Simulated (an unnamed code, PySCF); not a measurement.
CH10O3Si3 at 4 levels of theory: results, times and hardware

CH10O3Si3 (SMILES CO[SiH](O[SiH3])O[SiH3]) has 17 atoms, and is taken here as neutral and with spin multiplicity 1. A run at the CCSD(T)/def2-SVP level (160 basis functions) finished in 45 s in the unnamed code, on 4 threads of an Arm Neoverse V1.

Neighbour distances: Si–O 1.66 to 1.68 Å, C–O 1.42 Å, Si–H 1.49 to 1.50 Å, C–H 1.11 Å. Single points, computed with the unnamed code. Hardware for each run: 4 threads of an Arm Neoverse V1.

Method   Basis                       Energy (hartree)  Correlation energy (hartree)  Wall time  Notes
MP2      def2-TZVPP (390 functions)  −1136.71681       −1.24857                      14 s       19 frozen orbitals
CCSD(T)  def2-SVP (160 functions)    −1135.89513       −1.08373                      45 s       19 frozen orbitals

No ratio is drawn from the two times, since the runs differ in settings.

Another geometry was used too. Neighbour distances: Si–O 1.64 to 1.67 Å, C–O 1.40 Å, Si–H 1.48 to 1.49 Å, C–H 1.10 Å. NMR calculation with field gradients, computed with PySCF 2.14.0 (with in-house routines). Settings: pcSseg-1 (190 functions); density fitting; PBE0. Result: mean C shielding 133.4 ppm, mean H shielding 26.72 ppm, HOMO–LUMO gap 8.60 eV.

Another geometry was used too. Neighbour distances: Si–O 1.61 to 1.62 Å, C–O 1.40 Å, Si–H 1.45 to 1.46 Å, C–H 1.09 Å. Single point, run with the unnamed code. Settings: def2-SVP (160 functions); no search from other starts. r²SCAN-D4 took 2.3 s on 4 threads of an Arm Neoverse V1. Result: energy −1137.75799 hartree.

The CCSD(T)/def2-SVP run was launched with:
    dft run input.yaml --threads 4 --pin off --max-ram 7830MiB --events-out events.jsonl --progress --plain --runs-dir runs

Each time is the wall time of a single run on a shared host, where other jobs can slow it. The times of the unnamed code are those of a development build of December 2026. Unless noted, its times include a search for a lower state from other starts. The results hold for the settings shown, and need not be converged.
